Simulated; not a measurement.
# Timings for CH8Si3: r²SCAN and r²SCANh

CH8Si3 (SMILES C1[SiH2][SiH2][SiH2]1) has 12 atoms, and is taken here as neutral and with spin multiplicity 3, which need not be its ground state. A run at the r²SCANh/aug-cc-pVTZ level (380 basis functions) finished in 75 s, on 4 threads of an Arm Neoverse V2. Every run below took under five minutes.

Neighbour distances: Si–Si 2.35 Å, Si–C 1.90 Å, Si–H 1.49 Å, C–H 1.09 to 1.10 Å. Single point, run with an electronic-structure code. Settings: aug-cc-pVTZ (380 functions); unrestricted. r²SCANh took 75 s on 4 threads of an Arm Neoverse V2. Result: energy −911.15018 hartree.

Another geometry was used too. Neighbour distances: Si–Si 2.34 Å, Si–C 1.93 Å, Si–H 1.47 Å, C–H 1.09 Å. Single point, computed with an electronic-structure code. Settings: def2-SVP (108 functions); unrestricted; no search from other starts. r²SCAN-D4 took 6.6 s on 2 threads of an Arm Neoverse V2. Result: energy −910.78969 hartree.

The r²SCANh/aug-cc-pVTZ run was launched with `dft run in.yaml --threads 4 --pin off --events-out ev --progress --plain --max-ram 10444MiB`.

Each time is the wall time of a single run on a host shared with other jobs, which makes it rough. The program was a development build of December 2026, and later builds may differ in speed. Unless noted, its times include a search for a lower state from other starts. Results belong to these settings; their convergence is not shown here.
